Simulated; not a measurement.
# How long does r²SCAN take for InSiNH5?

InSiNH5 has 8 atoms, and is taken here as neutral and with spin multiplicity 2. A run at the r²SCAN-D4/def2-SVP level (83 basis functions) finished in 3.3 s, on 2 threads of an Intel Xeon at 2.7 GHz. Every run below took under ten seconds.

Neighbour distances: In–N 2.56 Å, Si–N 1.80 Å, Si–H 1.48 Å, N–H 1.01 Å. No bond of normal length joins InSiNH4 and H, which come within 2.19 Å. Single points, run with an electronic-structure code. Settings: unrestricted. Each run used 2 threads of an Intel Xeon at 2.7 GHz.

| Method | Basis | Energy (hartree) | Wall time | Notes |
| --- | --- | --- | --- | --- |
| r²SCAN-D4 | def2-SVP (83 functions) | −537.21092 | 3.3 s | no search from other starts; core potential |
| HF | STO-3G (46 functions) | −6024.98062 | 2.3 s |  |

No cost ratio is given, since the runs differ in settings.

The r²SCAN-D4/def2-SVP run was launched with `dft run input.yaml --threads 2 --pin off --max-ram 4350MiB --events-out events.jsonl --progress --plain --runs-dir runs`.

Times are wall-clock times, each measured once on a host shared with other jobs, which makes it rough. The program was a development build of December 2026, and later builds may differ in speed. Unless noted, its times include a search for a lower state from other starts. The results hold for the settings shown, and need not be converged.
